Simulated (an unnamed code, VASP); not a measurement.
# How long does HSE06 take for Cr2Cl6?

The system is a slab of composition Cr2Cl6. A run at the HSE06 level (8 atoms, 3×3×1 k mesh) needed 10 min in VASP, with 4 MPI ranks on an Intel Xeon 6975P-C (Granite Rapids).

Cell: 8 atoms, edges of 5.959, 5.959 and 20.671 Å, angles of 90°, 90° and 120°. Single points with forces, stress, bands on a path, populations and fields on a grid, run with VASP 6.6.1. Settings: plane waves to 520 eV with PAW (Cl, Cr_pv); spin-polarised.
- PBE-D3(BJ) (3×3×1 mesh): 76 s with 4 MPI ranks on an Intel Xeon 6975P-C (Granite Rapids); gap 1.91 eV, largest force 0.005 eV/Å, net moment 6.00 μB
- r²SCAN (6×6×1 mesh): 79 min with 4 MPI ranks on an AMD EPYC 9R14 (Zen 4); gap 2.08 eV, largest force 0.018 eV/Å, net moment 6.00 μB
- HSE06 (3×3×1 mesh; PRECFOCK = Fast): 10 min with 4 MPI ranks on an Intel Xeon 6975P-C (Granite Rapids); gap 4.16 eV, largest force 0.066 eV/Å, net moment 6.00 μB

With matching settings and hardware, HSE06 took about 8.3 times as long as PBE-D3(BJ). No ratio to PBE-D3(BJ) is drawn for r²SCAN, since the runs differ in hardware and settings. From PBE-D3(BJ) to HSE06 the gap goes from 1.91 to 4.16 eV. The time of HSE06 includes a first step with PBE, which took 51 s.

Another structure of this composition, at the start: 8 atoms, edges of 5.963, 5.963 and 31.323 Å, angles of 90°, 90° and 120°. Relaxations of the atoms and part of the cell, computed with the unnamed code. Further output: populations and fields on a grid. Settings: a 6×6×1 k mesh; spin-polarised. Hardware for each run: 4 threads of an Intel Xeon Platinum 8488C (Sapphire Rapids).
- PBE (plane waves to 420 eV with PAW): gap 1.77 eV, net moment 6.00 μB
- r²SCAN (plane waves to 500 eV with PAW): gap 2.59 eV, net moment 6.00 μB

Each step of the HSE06 run was launched with `mpirun -np 4 vasp_std > vasp.out`.

Times are wall-clock times, each measured once on a host shared with other jobs, which makes it rough. Gaps lie between the cell's highest filled and lowest empty level on the k mesh. Some runs may not have reached the lowest state. The results hold for the settings shown, and need not be converged.
